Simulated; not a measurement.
# What PBE and CCSD(T) cost for CH2AlClLi

CH2AlClLi has 6 atoms, and is taken here with a charge of +1 and with spin multiplicity 1. A run at the CCSD(T)/def2-TZVPP level (162 basis functions) finished in 10 s, on 2 threads of an Intel Xeon 6975P-C (Granite Rapids). Every run below took under a minute.

Neighbour distances: C–Cl 1.67 Å, Al–C 2.01 Å, Li–C 2.09 Å, Al–H 1.57 Å. Single points, run with an electronic-structure code. Settings: def2-TZVPP (162 functions). Hardware for each run: 2 threads of an Intel Xeon 6975P-C (Granite Rapids).

| Method | Energy (hartree) | Correlation energy (hartree) | HOMO–LUMO gap (eV) | Wall time | Notes |
| --- | --- | --- | --- | --- | --- |
| PBE-D4 | −748.76692 | – | – | 1.0 s |  |
| r²SCAN-D4 | −749.07670 | – | – | 2.1 s |  |
| B3LYP-D4 | −749.21986 | – | – | 1.7 s |  |
| PBE0-D4 | −748.83058 | – | 3.12 | 1.6 s |  |
| ωB97M-V | −749.10209 | – | – | 4.3 s |  |
| CCSD(T) | −748.13842 | −0.49811 | – | 10 s | 11 frozen orbitals |

On like hardware and at like settings, r²SCAN-D4 took about 2.1 times as long as PBE-D4, ωB97M-V about 4.3 times and CCSD(T) about 10 times.

The CCSD(T) run was launched with `dft run in.yaml --threads 2 --pin off --events-out ev --progress --plain --max-ram 4352MiB`.

Times are wall-clock times, each measured once on a shared host, where other jobs can slow it. The program was a development build of December 2026, and later builds may differ in speed. Unless noted, its times include a search for a lower state from other starts. Results belong to these settings; their convergence is not shown here.
